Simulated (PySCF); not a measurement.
# The cost of calculations on C3H10GeN2Si

C3H10GeN2Si (SMILES C[SiH](CC#N)[GeH2][NH2]) has 17 atoms, and is taken here as neutral and with spin multiplicity 1. A TDDFT calculation at the B3LYP/def2-SVPD level (242 basis functions) finished in 1.8 min in PySCF, on 1 thread of an Arm Neoverse N1. Every run below took under five minutes.

Neighbour distances include: Ge–Si 2.35 Å, Ge–N 1.82 Å, Si–C 1.90 to 1.94 Å, C–N 1.15 Å. TDDFT calculation with polarisability, run with PySCF 2.14.0 (with in-house routines). Settings: def2-SVPD (242 functions); density fitting. B3LYP (8 singlets and 3 triplets) took 1.8 min on 1 thread of an Arm Neoverse N1. Result: lowest singlet excitation 5.44 eV, HOMO–LUMO gap 6.43 eV.

The geometry is the same as above. NMR calculation with field gradients and fields on a grid, run with PySCF 2.14.0 (with in-house routines). Settings: pcSseg-1 (200 functions); density fitting. PBE0 took 84 s on 1 thread of an Arm Neoverse N1. Result: mean C shielding 146.4 ppm, mean H shielding 29.76 ppm, HOMO–LUMO gap 6.94 eV.

Times are wall-clock times, each measured once on a host shared with other jobs, which makes it rough. The results hold for the settings shown, and need not be converged.
